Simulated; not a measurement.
# Timings for Cu2H4: PBE, CCSD(T) and more

Cu2H4 has 6 atoms, and is taken here with a charge of +1 and with spin multiplicity 2. A run at the CCSD(T)/def2-TZVPP level (184 basis functions) needed 7.1 min, on 4 threads of an Intel Xeon Platinum 8259CL (Cascade Lake), building on an earlier run.

Neighbour distances: Cu–Cu 2.33 Å, Cu–H 1.50 to 1.66 Å. Single points, run with an electronic-structure code. Settings: unrestricted. Hardware for each run: 4 threads of an Intel Xeon Platinum 8259CL (Cascade Lake).

| Method | Basis | Energy (hartree) | Correlation energy (hartree) | Wall time | Notes |
| --- | --- | --- | --- | --- | --- |
| PBE-D4 | def2-TZVP (114 functions) | −3282.62724 | – | 2.5 s | no search from other starts; started from an earlier run |
| r²SCAN-D4 | def2-TZVP (114 functions) | −3283.09285 | – | 5.0 s | no search from other starts; started from an earlier run |
| PBE0-D4 | def2-TZVP (114 functions) | −3282.61647 | – | 6.0 s |  |
| CCSD(T) | def2-TZVPP (184 functions) | −3280.85204 | −0.95667 | 7.1 min | 18 frozen orbitals; no search from other starts; started from an earlier run |

No ratio to PBE-D4/def2-TZVP is drawn for r²SCAN-D4/def2-TZVP, PBE0-D4/def2-TZVP or CCSD(T)/def2-TZVPP, because of different settings or a start from an earlier run. The T1 diagnostic reaches 0.098, so coupled cluster is less dependable here than usual.

The CCSD(T)/def2-TZVPP run was launched with `dft run in.yaml --threads 4 --pin off --events-out ev --progress --plain --max-ram 3916MiB`.

Each time is the wall time of a single run on a shared host, where other jobs can slow it. The program was a development build of December 2026, and later builds may differ in speed. Unless noted, its times include a search for a lower state from other starts. Results belong to these settings; their convergence is not shown here.
